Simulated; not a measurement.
# How long does r²SCAN take for Sr5Ca3F16?

The system is a periodic cell of composition Sr5Ca3F16. A run at the r²SCAN level (96 atoms, 1×1×1 shifted k mesh) took 10 s, on one NVIDIA H100 GPU and 4 threads of an AMD EPYC 7R13 (Zen 3). Every run below took under a minute.

Cell: 96 atoms, space group P1, edges of 11.270 Å, angles of 90°, 14.91 Å³ per atom. Single point with forces, populations and analysis of states, run with an electronic-structure code. Settings: plane waves to 500 eV with PAW; a 1×1×1 shifted k mesh; no spin polarisation; symmetry off. r²SCAN took 10 s on one NVIDIA H100 GPU and 4 threads of an AMD EPYC 7R13 (Zen 3). Result: gap 8.17 eV, largest force 0.040 eV/Å.

Starting cell: 96 atoms, space group P1, edges of 11.261 Å, angles of 90°, 14.88 Å³ per atom. Relaxation of the atoms and part of the cell, computed with an electronic-structure code. Further output: populations and fields on a grid. Settings: plane waves to 420 eV with PAW; a 1×1×1 shifted k mesh; no spin polarisation; symmetry off. PBEsol took 15 s on one NVIDIA H100 GPU and 4 threads of an AMD EPYC 7R13 (Zen 3). Result: relaxed volume 14.91 Å³/atom, gap 7.39 eV.

The r²SCAN run was launched with `dft run in.yaml --threads 4 --pin off --max-ram 42750MiB --runs-dir r --events-out ev --progress --plain --backend cuda --devices 0, --max-vram 37GiB`.

Each time is the wall time of a single run on a host shared with other jobs, which makes it rough. Other jobs may have used the GPU too. The program was a development build of December 2026, and later builds may differ in speed. Gaps are read on the k mesh, which can miss the band edges. The results hold for the settings shown, and need not be converged.
